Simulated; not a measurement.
# The cost of calculations on C2H7N3Si2

C2H7N3Si2 has 14 atoms, and is taken here as neutral and with spin multiplicity 1. A run at the r²SCAN-D4/def2-SVP level (141 basis functions) took 2.0 s, on 4 threads of an Arm Neoverse V1. Every run below took under ten seconds.

Neighbour distances include: Si–Si 2.60 Å, Si–N 1.74 to 1.75 Å, Si–C 1.87 Å, C–N 1.15 to 1.44 Å. Single points, run with an electronic-structure code. Each one ran with 4 threads of an Arm Neoverse V1.
- r²SCAN-D4 (def2-SVP, 141 functions; no search from other starts): 2.0 s; energy −823.16855 hartree
- HF (STO-3G, 50 functions): 0.18 s; energy −811.38470 hartree

No cost ratio is given, since the runs differ in settings.

The r²SCAN-D4/def2-SVP run was launched with `dft run input.yaml --threads 4 --pin off --max-ram 7830MiB --events-out events.jsonl --progress --plain --runs-dir runs`.

Each time is the wall time of a single run on a host shared with other jobs, which makes it rough. The times of the program are those of a development build of December 2026. Unless noted, its times include a search for a lower state from other starts. Results belong to these settings; their convergence is not shown here.
